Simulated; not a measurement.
# Cd2Zn10Te12: results and run times by method

The system is an interface cell of composition Cd2Zn10Te12. A run at the HSE06 level (24 atoms, 4×4×1 k mesh) took 33 s, on one NVIDIA GB200 GPU and 8 threads of an Arm Neoverse V2. Every run below took under a minute.

Cell: 24 atoms, edges of 4.289, 4.289 and 37.348 Å, angles of 90°. Single points with forces, populations and analysis of states, computed with an electronic-structure code. Settings: a 4×4×1 k mesh; no spin polarisation. Hardware for each run: one NVIDIA GB200 GPU and 8 threads of an Arm Neoverse V2.
- r²SCAN (plane waves to 500 eV with PAW): 4.0 s; gap 1.70 eV, largest force 0.052 eV/Å
- HSE06 (plane waves to 420 eV with PAW): 33 s; gap 2.14 eV, largest force 0.036 eV/Å

No ratio is drawn from the two times, since the runs differ in settings.

The HSE06 run was launched with `dft run in.yaml --threads 8 --pin off --max-ram 118750MiB --runs-dir r --events-out ev --progress --plain --backend cuda --devices 0, --max-vram 170GiB`.

Times are wall-clock times, each measured once on a shared host, where other jobs can slow it. Other jobs may have used the GPU too. The times of the program are those of a development build of December 2026. Gaps lie between the cell's highest filled and lowest empty level on the k mesh. Results belong to these settings; their convergence is not shown here.
